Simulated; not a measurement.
# The cost of calculations on Mo16InS36

The system is a supercell of composition Mo16InS36 with a charge of −4 per cell. A run at the HSE06 level (53 atoms, 1×1×1 shifted k mesh) took 19 min, on 8 threads of an Intel Xeon Platinum 8488C (Sapphire Rapids).

Cell: 53 atoms, edges of 9.367, 9.367 and 12.083 Å, angles of 90°, 90° and 120°, 17.32 Å³ per atom. Single points with forces, computed with an electronic-structure code. Settings: a 1×1×1 shifted k mesh; spin-polarised; total moment held. Each run used 8 threads of an Intel Xeon Platinum 8488C (Sapphire Rapids).

| Method | Basis | Gap (eV) | Largest force (eV/Å) | Net moment (μB) | Wall time |
| --- | --- | --- | --- | --- | --- |
| LDA | PAW (an earlier set), 420 eV | 0.10 | 0.391 | 1.00 | 18 s |
| PBEsol | PAW (an earlier set), 420 eV | 0.14 | 0.223 | 1.00 | 16 s |
| r²SCAN | PAW (an earlier set), 500 eV | 0.28 | 0.322 | 1.00 | 36 s |
| HSE06 | PAW (an earlier set), 420 eV | – | 0.634 | – | 19 min |

No ratio to LDA is drawn for r²SCAN or HSE06, because of different settings or searches for a lower state. At one k point in this cell, the results of HSE06 may be off.

The HSE06 run was launched with `dft run input.yaml --threads 8 --pin off --max-ram 18841MiB --backend cpu --events-out ev --progress --plain --runs-dir out`.

Times are wall-clock times, each measured once on a shared host, where other jobs can slow it. The program was a development build of December 2026, and later builds may differ in speed. With spin, its times can include a search for a lower state. Gaps lie between the cell's highest filled and lowest empty level on the k mesh. The 1×1×1 mesh is coarse, and a denser one would cost more. Some runs may not have reached the lowest state. Results belong to these settings; their convergence is not shown here.
